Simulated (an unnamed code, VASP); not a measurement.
# LuTlTe3: results and run times by method

The system is a crystal of composition LuTlTe3. A relaxation of cell and atoms at the r²SCAN+rVV10 level (5 atoms, 4×4×4 k mesh) took 26 min in VASP, with 1 MPI rank on an Intel Xeon.

Starting cell: 5 atoms, space group Pm-3m, edges of 5.560 Å, angles of 90°, 34.37 Å³ per atom. Relaxation of cell and atoms, computed with VASP 6.6.1. Settings: plane waves to 660 eV with PAW (Lu, Te, Tl_d); a 4×4×4 k mesh; no spin polarisation. r²SCAN+rVV10 took 26 min with 1 MPI rank on an Intel Xeon. Result: relaxed volume 34.97 Å³/atom, no gap.

The time of r²SCAN+rVV10 includes a first relaxation with PBE, which took 4.3 min.

Starting cell: 5 atoms, space group Pm-3m, edges of 5.541 Å, angles of 90°, 34.03 Å³ per atom. Relaxation of cell and atoms, run with the unnamed code. Settings: plane waves to 420 eV with PAW; a 4×4×4 k mesh; no spin polarisation. PBEsol result: relaxed volume 34.37 Å³/atom, no gap.

Each step of the r²SCAN+rVV10 run was launched with `mpirun -np 1 vasp_std > vasp.out`.

Each time is the wall time of a single run on a host shared with other jobs, which makes it rough. Results belong to these settings; their convergence is not shown here.
